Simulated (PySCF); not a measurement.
# The cost of calculations on C4H8FNSi2

C4H8FNSi2 (SMILES N#CC1C[SiH2][SiH2]C1F) has 16 atoms, and is taken here as neutral and with spin multiplicity 1. An NMR calculation at the PBE0/pcSseg-1 level (190 basis functions) needed 23 s in PySCF, on 1 thread of an Arm Neoverse V2. Every run below took under a minute.

Neighbour distances include: Si–Si 2.32 Å, Si–C 1.92 to 1.94 Å, C–F 1.39 Å, C–N 1.14 Å. NMR calculations, run with PySCF 2.14.0 (with in-house routines). Settings: pcSseg-1 (190 functions); density fitting. Hardware for each run: 1 thread of an Arm Neoverse V2.

| Method | Mean C shielding (ppm) | Mean H shielding (ppm) | HOMO–LUMO gap (eV) | Wall time | Notes |
| --- | --- | --- | --- | --- | --- |
| PW91 | 112.4 | 28.17 | 5.73 | 33 s |  |
| PBE0 | 119.2 | 28.32 | 7.81 | 23 s | also field gradients |

No cost ratio is given, since the runs differ in settings.

Times are wall-clock times, each measured once on a shared host, where other jobs can slow it. Results belong to these settings; their convergence is not shown here.
